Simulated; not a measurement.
Timings for CH3ClSiSn: HF and r²SCAN

CH3ClSiSn (SMILES Cl[SiH]=[CH][SnH]) has 7 atoms, and is taken here as neutral and with spin multiplicity 1. A run at the r²SCAN-D4/def2-SVP level (91 basis functions) took 3.6 s, on 1 thread of an Arm Neoverse V1. Every run below took under ten seconds.

Neighbour distances include: Sn–C 2.18 Å, Si–Cl 2.00 Å, Si–C 1.77 Å, Sn–H 1.83 Å. Single points, computed with an electronic-structure code. Each run used 1 thread of an Arm Neoverse V1.

Method     Basis                    Energy (hartree)  Wall time  Notes
r²SCAN-D4  def2-SVP (91 functions)  −1003.60615       3.6 s      no search from other starts; core potential
HF         STO-3G (53 functions)    −6742.53210       0.80 s

No cost ratio is given, since the runs differ in settings.

The r²SCAN-D4/def2-SVP run was launched with:
    dft run input.yaml --threads 1 --pin off --max-ram 2610MiB --events-out events.jsonl --progress --plain --runs-dir runs

Each time is the wall time of a single run on a host shared with other jobs, which makes it rough. The program was a development build of December 2026, and later builds may differ in speed. Unless noted, its times include a search for a lower state from other starts. Results belong to these settings; their convergence is not shown here.
